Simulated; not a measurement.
# Fe9 at 2 levels of theory: results, times and hardware

The system is a slab of composition Fe9. A run at the r²SCAN level (9 atoms, 11×11×1 k mesh) finished in 2.5 min, on 4 threads of an Arm Neoverse V2. Every run below took under five minutes.

Starting cell: 9 atoms, edges of 2.787, 2.787 and 27.149 Å, angles of 90°. Relaxation of the atoms, computed with an electronic-structure code. Further output: populations. Settings: plane waves to 420 eV with PAW (an earlier set); a 12×12×1 k mesh; spin-polarised. PBEsol took 2.9 min on 4 threads of an Arm Neoverse V2. Result: no gap, net moment 20.72 μB.

Another structure of this composition: 9 atoms, edges of 2.865, 2.865 and 27.459 Å, angles of 90°. Single point with forces and populations, run with an electronic-structure code. Settings: plane waves to 500 eV with PAW (an earlier set); an 11×11×1 k mesh; spin-polarised. r²SCAN took 2.5 min on 4 threads of an Arm Neoverse V2. Result: no gap, largest force 0.448 eV/Å, net moment 24.81 μB.

The r²SCAN run was launched with `dft run input.yaml --threads 4 --pin off --max-ram 10240MiB --backend cpu --events-out ev --progress --plain --runs-dir out`.

Each time is the wall time of a single run on a shared host, where other jobs can slow it. The times of the program are those of a development build of December 2026. With spin, its times can include a search for a lower state. Some runs may not have reached the lowest state. The results hold for the settings shown, and need not be converged.
